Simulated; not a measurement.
# BeAlBSiH4: results and run times by method

BeAlBSiH4 has 8 atoms, and is taken here as neutral and with spin multiplicity 1. A run at the r²SCAN-D4/def2-SVP level (79 basis functions) finished in 2.2 s, on 1 thread of an Arm Neoverse V2.

Neighbour distances include: Al–Si 2.62 Å, B–Si 1.81 Å, Al–B 2.10 Å, Be–Al 2.51 Å. Single points, computed with an electronic-structure code. Each run used 1 thread of an Arm Neoverse V2.

| Method | Basis | Energy (hartree) | Wall time | Notes |
| --- | --- | --- | --- | --- |
| r²SCAN-D4 | def2-SVP (79 functions) | −573.48571 | 2.2 s | no search from other starts |
| HF | STO-3G (32 functions) | −565.52115 | 0.19 s |  |

No ratio is drawn from the two times, since the runs differ in settings.

The r²SCAN-D4/def2-SVP run was launched with `dft run input.yaml --threads 1 --pin off --max-ram 2610MiB --events-out events.jsonl --progress --plain --runs-dir runs`.

Each time is the wall time of a single run on a host shared with other jobs, which makes it rough. The program was a development build of December 2026, and later builds may differ in speed. Unless noted, its times include a search for a lower state from other starts. The results hold for the settings shown, and need not be converged.
